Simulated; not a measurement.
C2H2OS: results and run times by method

C2H2OS has 6 atoms, and is taken here as neutral and with spin multiplicity 1. A run at the CCSD(T)/def2-TZVPP level (163 basis functions) finished in 19 s, on 2 threads of an AMD EPYC 7R13 (Zen 3).

Neighbour distances: S–O 1.47 Å, C–S 1.58 Å, C–C 1.30 Å, C–H 1.09 Å. Single points, run with an electronic-structure code. Settings: def2-TZVPP (163 functions). Hardware for each run: 2 threads of an AMD EPYC 7R13 (Zen 3).

Method     Energy (hartree)  Correlation energy (hartree)  HOMO–LUMO gap (eV)  Wall time  Notes
PBE-D4     −550.48088        –                             –                   1.0 s
r²SCAN-D4  −550.70865        –                             –                   2.0 s
B3LYP-D4   −550.83901        –                             –                   1.4 s
PBE0-D4    −550.50099        –                             5.59                1.5 s
ωB97M-V    −550.73634        –                             –                   3.9 s
CCSD(T)    −550.03576        −0.78248                      –                   19 s       8 frozen orbitals

At the same numerical settings on the same kind of machine, r²SCAN-D4 took about 2.0 times as long as PBE-D4, ωB97M-V about 3.9 times and CCSD(T) about 19 times.

The CCSD(T) run was launched with:
    dft run in.yaml --threads 2 --pin off --events-out ev --progress --plain --max-ram 4352MiB

Each time is the wall time of a single run on a shared host, where other jobs can slow it. The program was a development build of December 2026, and later builds may differ in speed. Unless noted, its times include a search for a lower state from other starts. Results belong to these settings; their convergence is not shown here.
